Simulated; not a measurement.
# Timings for C2H4NSi: PBE, CCSD(T) and more

C2H4NSi has 8 atoms, and is taken here with a charge of +1 and with spin multiplicity 1. A run at the CCSD(T)/def2-TZVPP level (191 basis functions) took 39 s, on 2 threads of an Arm Neoverse V1. Every run below took under a minute.

Neighbour distances: Si–N 1.61 Å, C–N 1.27 Å, C–C 1.46 Å, C–H 1.09 to 1.10 Å. Single points, computed with an electronic-structure code. Settings: def2-TZVPP (191 functions). Each one ran with 2 threads of an Arm Neoverse V1.
- PBE-D4: 1.9 s; energy −422.31759 hartree
- r²SCAN-D4: 4.3 s; energy −422.52030 hartree
- B3LYP-D4: 2.7 s; energy −422.66481 hartree
- PBE0-D4: 2.9 s; energy −422.34866 hartree, HOMO–LUMO gap 5.02 eV
- ωB97M-V: 8.5 s; energy −422.56094 hartree
- CCSD(T) (8 frozen orbitals): 39 s; energy −421.90082 hartree, correlation energy −0.65332 hartree

On like hardware and at like settings, r²SCAN-D4 took about 2.2 times as long as PBE-D4, ωB97M-V about 4.5 times and CCSD(T) about 20 times.

The CCSD(T) run was launched with `dft run in.yaml --threads 2 --pin off --events-out ev --progress --plain --max-ram 4352MiB`.

Each time is the wall time of a single run on a host shared with other jobs, which makes it rough. The program was a development build of December 2026, and later builds may differ in speed. Unless noted, its times include a search for a lower state from other starts. Results belong to these settings; their convergence is not shown here.
